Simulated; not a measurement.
# How long does r²SCAN take for SiSbF?

SiSbF (SMILES [F][Sb]=[Si]) has 3 atoms, and is taken here as neutral and with spin multiplicity 3, which need not be its ground state. A run at the r²SCAN-D4/def2-SVP level (58 basis functions) needed 0.87 s, on 2 threads of an Intel Xeon 6975P-C (Granite Rapids). Every run below took under ten seconds.

Neighbour distances: Si–Sb 2.58 Å, Sb–F 2.11 Å. Single points, run with an electronic-structure code. Settings: unrestricted. Each one ran with 2 threads of an Intel Xeon 6975P-C (Granite Rapids).

| Method | Basis | Energy (hartree) | Wall time | Notes |
| --- | --- | --- | --- | --- |
| r²SCAN-D4 | def2-SVP (58 functions) | −629.36207 | 0.87 s | no search from other starts; core potential |
| HF | STO-3G (41 functions) | −6634.89043 | 2.9 s |  |

No ratio is drawn from the two times, since the runs differ in settings.

The r²SCAN-D4/def2-SVP run was launched with `dft run input.yaml --threads 2 --pin off --max-ram 4350MiB --events-out events.jsonl --progress --plain --runs-dir runs`.

Times are wall-clock times, each measured once on a shared host, where other jobs can slow it. The program was a development build of December 2026, and later builds may differ in speed. Unless noted, its times include a search for a lower state from other starts. The results hold for the settings shown, and need not be converged.
